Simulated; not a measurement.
# The cost of calculations on PtTe2

The system is a crystal of composition PtTe2. A run at the HSE06 level (6 atoms, 4×4×4 k mesh) needed 85 s, on 4 threads of an Arm Neoverse V1. Every run below took under five minutes.

Cell: 6 atoms, space group I4_1/amd, edges of 6.905 Å, angles of 133.2°, 133.2° and 68.3°, 28.63 Å³ per atom. Single points with forces and stress, run with an electronic-structure code. Settings: plane waves to 420 eV with PAW; a 4×4×4 k mesh; no spin polarisation. Hardware for each run: 4 threads of an Arm Neoverse V1.

| Method | Gap (eV) | Pressure (GPa) | Largest force (eV/Å) | Wall time | Notes |
| --- | --- | --- | --- | --- | --- |
| PBE | none | 1.6 | 0.218 | 4.1 s | also fields on a grid |
| HSE06 | none | −1.3 | 0.008 | 85 s |  |

No ratio is drawn from the two times, since the runs differ in settings.

The HSE06 run was launched with `dft run input.yaml --threads 4 --pin off --max-ram 4608MiB --backend cpu --events-out ev --progress --plain --runs-dir out`.

Times are wall-clock times, each measured once on a shared host, where other jobs can slow it. The program was a development build of December 2026, and later builds may differ in speed. The results hold for the settings shown, and need not be converged.
